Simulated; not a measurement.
# Timings for InGeSi2H: HF and r²SCAN

InGeSi2H has 5 atoms, and is taken here as neutral and with spin multiplicity 1. A run at the r²SCAN-D4/def2-SVP level (99 basis functions) needed 2.5 s, on 1 thread of an Intel Xeon 6975P-C (Granite Rapids). Every run below took under ten seconds.

Neighbour distances: In–Si 2.85 Å, Ge–Si 2.32 Å. No bond of normal length joins InGeSi2 and H, which come within 2.28 Å. Single points, run with an electronic-structure code. Each one ran with 1 thread of an Intel Xeon 6975P-C (Granite Rapids).
- r²SCAN-D4 (def2-SVP, 99 functions; no search from other starts; core potential): 2.5 s; energy −2846.20716 hartree, HOMO–LUMO gap 0.77 eV
- HF (STO-3G, 64 functions): 2.2 s; energy −8306.12316 hartree

No cost ratio is given, since the runs differ in settings.

The r²SCAN-D4/def2-SVP run was launched with `dft run input.yaml --threads 1 --pin off --max-ram 2610MiB --events-out events.jsonl --progress --plain --runs-dir runs`.

Times are wall-clock times, each measured once on a host shared with other jobs, which makes it rough. The program was a development build of December 2026, and later builds may differ in speed. Unless noted, its times include a search for a lower state from other starts. Results belong to these settings; their convergence is not shown here.
